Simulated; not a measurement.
# The cost of calculations on Cd2Se

Cd2Se has 3 atoms, and is taken here with a charge of +1 and with spin multiplicity 4, which need not be its ground state. A run at the CCSD(T)/def2-SVP level (94 basis functions) took 13 s, on 4 threads of an Arm Neoverse V2, building on an earlier run. Every run below took under a minute.

Neighbour distances: Cd–Se 2.76 Å. Single points, run with an electronic-structure code. Settings: unrestricted; no search from other starts; core potential; started from an earlier run. Hardware for each run: 4 threads of an Arm Neoverse V2.

| Method | Basis | Energy (hartree) | Correlation energy (hartree) | Wall time | Notes |
| --- | --- | --- | --- | --- | --- |
| PBE-D4 | def2-TZVP (128 functions) | −2736.48287 | – | 1.8 s |  |
| r²SCAN-D4 | def2-TZVP (128 functions) | −2736.93187 | – | 4.9 s |  |
| BHLYP-D4 | def2-TZVP (128 functions) | −2736.65534 | – | 3.4 s |  |
| HSE06-D4 | def2-TZVP (128 functions) | −2736.54054 | – | 3.1 s |  |
| ωB97X-V | def2-TZVP (128 functions) | −2736.53581 | – | 11 s |  |
| MP2 | def2-TZVP (128 functions) | −2734.57744 | −1.18171 | 1.9 s | 9 frozen orbitals |
| RPA@PBE | def2-TZVP (128 functions) | −2734.94080 | −1.60957 | 3.5 s | 9 frozen orbitals |
| CCSD(T) | def2-SVP (94 functions) | −2733.91583 | −0.89244 | 13 s | 9 frozen orbitals |

No ratio to PBE-D4/def2-TZVP is drawn for the higher levels, because of different settings or a start from an earlier run.

The CCSD(T)/def2-SVP run was launched with `dft run in.yaml --threads 4 --pin off --events-out ev --progress --plain --max-ram 3916MiB`.

Each time is the wall time of a single run on a shared host, where other jobs can slow it. The times of the program are those of a development build of December 2026. The results hold for the settings shown, and need not be converged.
